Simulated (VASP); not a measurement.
Timings for Se: PBE and r²SCAN

The system is a periodic cell of composition Se. A run at the r²SCAN level (2 atoms, 2×2×1 shifted k mesh) took 34 s in VASP, with 1 MPI rank on an AMD EPYC 7R43 (Zen 3).

Cell: 2 atoms, edges of 4.526, 4.381 and 6.321 Å, angles of 90.3°, 90.8° and 119.1°, 54.74 Å³ per atom. Single points with forces and stress, run with VASP 6.6.1. Settings: a 2×2×1 shifted k mesh; no spin polarisation. Each run used 1 MPI rank on an AMD EPYC 7R43 (Zen 3).

Method  Basis             Gap (eV)  Pressure (GPa)  Largest force (eV/Å)  Wall time  Notes
PBE     PAW (Se), 500 eV  0.13      1.8             0.977                 8.3 s      also fields on a grid
r²SCAN  PAW (Se), 550 eV  0.23      1.2             1.183                 34 s

No cost ratio is given, since the runs differ in settings. The forces show that the atoms are well away from equilibrium. The time of r²SCAN includes a first step with PBE, which took 6.2 s.

Each step of the r²SCAN run was launched with:
    mpirun -np 1 vasp_std > vasp.out

Each time is the wall time of a single run on a shared host, where other jobs can slow it. Gaps are read on the k mesh, which can miss the band edges. The 2×2×1 mesh is coarse, and a denser one would cost more. The results hold for the settings shown, and need not be converged.
